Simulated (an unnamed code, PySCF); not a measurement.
# C4H8N2Si2: results and run times by method

C4H8N2Si2 has 16 atoms, and is taken here as neutral and with spin multiplicity 1. A run at the CCSD(T)/def2-SVP level (160 basis functions) finished in 52 s in the unnamed code, on 4 threads of an Arm Neoverse V1.

Neighbour distances include: Si–Si 2.59 Å, Si–N 1.73 to 1.76 Å, Si–C 1.87 to 1.92 Å, C–N 1.17 Å. Single points, run with the unnamed code. Hardware for each run: 4 threads of an Arm Neoverse V1.
- MP2 (def2-TZVPP, 382 functions; 16 frozen orbitals): 17 s; energy −844.32172 hartree, correlation energy −1.26588 hartree
- CCSD(T) (def2-SVP, 160 functions; 16 frozen orbitals): 52 s; energy −843.67891 hartree, correlation energy −1.13854 hartree

No ratio is drawn from the two times, since the runs differ in settings.

Another geometry was used too. Neighbour distances include: Si–Si 2.70 Å, Si–N 1.74 to 1.75 Å, Si–C 1.87 to 1.93 Å, C–N 1.15 Å. NMR calculation with field gradients, computed with PySCF 2.14.0 (with in-house routines). Settings: pcSseg-1 (190 functions); density fitting; PBE0. Result: mean C shielding 81.3 ppm, mean H shielding 27.16 ppm, HOMO–LUMO gap 5.86 eV.

Neighbour distances include: Si–Si 2.70 Å, Si–N 1.74 to 1.75 Å, Si–C 1.87 to 1.93 Å, C–N 1.15 Å. Single point, run with the unnamed code. Settings: def2-SVP (160 functions); no search from other starts. r²SCAN-D4 took 3.3 s on 4 threads of an Arm Neoverse V1. Result: energy −845.14922 hartree.

The CCSD(T)/def2-SVP run was launched with `dft run input.yaml --threads 4 --pin off --max-ram 7830MiB --events-out events.jsonl --progress --plain --runs-dir runs`.

Each time is the wall time of a single run on a shared host, where other jobs can slow it. The unnamed code was a development build of December 2026, and later builds may differ in speed. Unless noted, its times include a search for a lower state from other starts. The results hold for the settings shown, and need not be converged.
